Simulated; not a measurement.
FeN2H4 at 10 levels of theory: results, times and hardware

FeN2H4 has 7 atoms, and is taken here as neutral and with spin multiplicity 3, which need not be its ground state. A run at the RPA@PBE/def2-TZVP level (131 basis functions) needed 37 s, on 2 threads of an Intel Xeon Platinum 8375C (Ice Lake), building on an earlier run. Every run below took under five minutes.

Neighbour distances: Fe–N 1.82 Å, N–H 1.01 Å. Single points, computed with an electronic-structure code. Settings: def2-TZVP (131 functions); unrestricted; no search from other starts; started from an earlier run. Hardware for each run: 2 threads of an Intel Xeon Platinum 8375C (Ice Lake).

Method     Energy (hartree)  Correlation energy (hartree)  Wall time  Notes
PBE-D4     −1375.31366       –                             22 s
revPBE-D4  −1375.55713       –                             15 s
B97M-V     −1375.36169       –                             74 s
r²SCAN-D4  −1375.59070       –                             35 s
HF         −1373.65429       –                             7.5 s
B3LYP-D4   −1375.70912       –                             22 s
HSE06-D4   −1375.29226       –                             19 s
PBE0-D4    −1375.30447       –                             43 s
B2PLYP     −1375.34807       –                             47 s       7 frozen orbitals
RPA@PBE    −1374.96497       −1.47050                      37 s       7 frozen orbitals

No ratio to PBE-D4 is drawn for the higher levels, because of a start from an earlier run. ⟨S²⟩ of the unrestricted determinant reaches 3.02, against 2.00 for a pure spin state.

The RPA@PBE run was launched with:
    dft run in.yaml --threads 2 --pin off --events-out ev --progress --plain --max-ram 4352MiB

Times are wall-clock times, each measured once on a shared host, where other jobs can slow it. The program was a development build of December 2026, and later builds may differ in speed. The results hold for the settings shown, and need not be converged.
